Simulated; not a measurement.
What r²SCAN and PBE0 cost for Si2H2F2

Si2H2F2 (SMILES F[Si](F)=[SiH2]) has 6 atoms, and is taken here as neutral and with spin multiplicity 3, which need not be its ground state. A run at the PBE0/def2-TZVPD level (184 basis functions) needed 13 s, on 1 thread of an AMD EPYC 7R43 (Zen 3). Every run below took under a minute.

Neighbour distances: Si–Si 2.27 Å, Si–F 1.60 Å, Si–H 1.51 Å. Single point, run with an electronic-structure code. Settings: def2-TZVPD (184 functions); unrestricted. PBE0 took 13 s on 1 thread of an AMD EPYC 7R43 (Zen 3). Result: energy −779.55178 hartree.

Another geometry was used too. Neighbour distances: Si–Si 2.22 Å, Si–F 1.61 Å, Si–H 1.48 Å. Single point, computed with an electronic-structure code. Settings: def2-SVP (74 functions); unrestricted; no search from other starts. r²SCAN-D4 took 3.9 s on 1 thread of an AMD EPYC 7R43 (Zen 3). Result: energy −779.39381 hartree.

The PBE0/def2-TZVPD run was launched with:
    dft run input.yaml --threads 1 --pin off --max-ram 2610MiB --events-out events.jsonl --progress --plain --runs-dir runs

Each time is the wall time of a single run on a host shared with other jobs, which makes it rough. The times of the program are those of a development build of December 2026. Unless noted, its times include a search for a lower state from other starts. Results belong to these settings; their convergence is not shown here.
